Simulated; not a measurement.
# How long does PBE0 take for Cu4H3?

Cu4H3 has 7 atoms, and is taken here with a charge of −1 and with spin multiplicity 1. A run at the PBE0-D4/def2-TZVPD level (219 basis functions) took 4.1 s, on 4 threads of an Intel Xeon 6975P-C (Granite Rapids).

Neighbour distances: Cu–Cu 2.34 to 2.91 Å, Cu–H 1.62 to 1.69 Å. Single points, computed with an electronic-structure code. Settings: def2-TZVPD (219 functions); no search from other starts. Each run used 4 threads of an Intel Xeon 6975P-C (Granite Rapids).

| Method | Energy (hartree) | HOMO–LUMO gap (eV) | Wall time | Notes |
| --- | --- | --- | --- | --- |
| PBE-D4 | −6563.07025 | 1.14 | 2.0 s | started from an earlier run |
| r²SCAN-D4 | −6563.97999 | 1.40 | 3.6 s | started from an earlier run |
| PBE0-D4 | −6563.02832 | 2.37 | 4.1 s |  |

No ratio to PBE-D4 is drawn for r²SCAN-D4 or PBE0-D4, because of different settings or a start from an earlier run. The highest filled level lies above zero in at least one run, where the extra charge is then held only by the finite basis.

The PBE0-D4 run was launched with `dft run in.yaml --threads 4 --pin off --events-out ev --progress --plain --max-ram 4787MiB`.

Times are wall-clock times, each measured once on a host shared with other jobs, which makes it rough. The times of the program are those of a development build of December 2026. The results hold for the settings shown, and need not be converged.
